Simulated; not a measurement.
The cost of calculations on BSnH2O2

BSnH2O2 (SMILES B[O][Sn-]=[O]) has 6 atoms, and is taken here with a charge of −1 and with spin multiplicity 1. A run at the r²SCAN-D4/def2-SVPD level (114 basis functions) finished in 2.5 s, on 2 threads of an Arm Neoverse V1.

Neighbour distances: Sn–O 1.86 to 2.31 Å, B–O 1.28 Å, B–H 1.22 Å. Single points, computed with an electronic-structure code. Hardware for each run: 2 threads of an Arm Neoverse V1.

Method     Basis                      Energy (hartree)  Wall time  Notes
r²SCAN-D4  def2-SVPD (114 functions)  −390.76072        2.5 s      no search from other starts; core potential
HF         STO-3G (44 functions)      −6136.34113       0.53 s

No cost ratio is given, since the runs differ in settings.

The r²SCAN-D4/def2-SVPD run was launched with:
    dft run input.yaml --threads 2 --pin off --max-ram 4350MiB --events-out events.jsonl --progress --plain --runs-dir runs

Each time is the wall time of a single run on a shared host, where other jobs can slow it. The times of the program are those of a development build of December 2026. Unless noted, its times include a search for a lower state from other starts. Results belong to these settings; their convergence is not shown here.
